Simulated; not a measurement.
# C3H2F4O at 7 levels of theory: results, times and hardware

C3H2F4O (SMILES FC1OC1C(F)(F)F) has 10 atoms, and is taken here as neutral and with spin multiplicity 1. A run at the CCSD(T)/def2-SVP level (122 basis functions) finished in 80 s, on 2 threads of an Intel Xeon at 2.5 GHz (Skylake/Cascade Lake). Every run below took under five minutes.

Neighbour distances at the start: C–F 1.34 to 1.35 Å, C–O 1.39 to 1.44 Å, C–C 1.47 to 1.52 Å, C–H 1.11 Å. Geometry optimisations, run with an electronic-structure code.

| Method | Basis | Energy (hartree) | Dipole (D) | Wall time | Hardware |
| --- | --- | --- | --- | --- | --- |
| PBE-D4 | def2-SVP (122 functions) | −589.05538 | 2.50 | 11 s | 4 threads, Arm Neoverse V2 |
| r²SCAN-D4 | def2-TZVPP (276 functions) | −590.08102 | 2.78 | 62 s | 4 threads, Intel Xeon Platinum 8175M (Skylake) |
| HF | 6-31G* (124 functions) | −587.34507 | 3.11 | 10 s | 4 threads, Arm Neoverse V2 |
| B3LYP-D4 | def2-TZVPP (276 functions) | −590.34330 | 2.87 | 64 s | 4 threads, Intel Xeon Platinum 8175M (Skylake) |
| PBE0-D4 | def2-TZVPP (276 functions) | −589.75569 | 2.79 | 55 s | 4 threads, Arm Neoverse V2 |

No ratio to PBE-D4/def2-SVP is drawn for r²SCAN-D4/def2-TZVPP, B3LYP-D4/def2-TZVPP or PBE0-D4/def2-TZVPP, since the runs differ in hardware or settings.

Another geometry was used too. Neighbour distances: C–F 1.32 to 1.34 Å, C–O 1.37 to 1.42 Å, C–C 1.46 to 1.51 Å, C–H 1.10 Å. Single points, run with an electronic-structure code. Hardware for each run: 2 threads of an Intel Xeon at 2.5 GHz (Skylake/Cascade Lake).

| Method | Basis | Energy (hartree) | Correlation energy (hartree) | Wall time | Notes |
| --- | --- | --- | --- | --- | --- |
| MP2 | def2-TZVPP (276 functions) | −589.29328 | −1.69328 | 35 s | 8 frozen orbitals |
| CCSD(T) | def2-SVP (122 functions) | −588.23901 | −1.36166 | 80 s | 8 frozen orbitals |

No ratio is drawn from the two times, since the runs differ in settings.

The CCSD(T)/def2-SVP run was launched with `dft run input.yaml --threads 2 --pin off --max-ram 5220MiB --events-out events.jsonl --progress --plain --runs-dir runs`.

Each time is the wall time of a single run on a host shared with other jobs, which makes it rough. The program was a development build of December 2026, and later builds may differ in speed. Unless noted, its times include a search for a lower state from other starts. Results belong to these settings; their convergence is not shown here.
